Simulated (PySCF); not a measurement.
# What ωB97X and PBE0 cost for C8H10AlN

C8H10AlN (SMILES CC#[N+][AlH2-][c]1ccccc1) has 20 atoms, and is taken here as neutral and with spin multiplicity 1. An NMR calculation at the PBE0/pcSseg-1 level (227 basis functions) needed 43 s in PySCF, on 1 thread of an Arm Neoverse V1.

Neighbour distances include: Al–N 2.04 Å, Al–C 1.98 Å, C–N 1.15 Å, C–C 1.39 to 1.45 Å. NMR calculation, run with PySCF 2.14.0 (with in-house routines). Settings: pcSseg-1 (227 functions); density fitting; continuum solvent, chloroform. PBE0 took 43 s on 1 thread of an Arm Neoverse V1. Result: mean C shielding 62.8 ppm, mean H shielding 25.90 ppm, HOMO–LUMO gap 6.49 eV.

Another geometry was used too. Neighbour distances include: Al–N 2.04 Å, Al–C 1.98 Å, C–N 1.15 Å, C–C 1.40 to 1.45 Å. Single point, run with PySCF 2.14.0 (with in-house routines). Settings: ma-def2-SVP (234 functions); density fitting. ωB97X-D3(BJ) took 22 s on 1 thread of an Arm Neoverse V1. Result: energy −607.91451 hartree, HOMO–LUMO gap 9.40 eV, dipole 8.47 D.

Times are wall-clock times, each measured once on a shared host, where other jobs can slow it. Results belong to these settings; their convergence is not shown here.
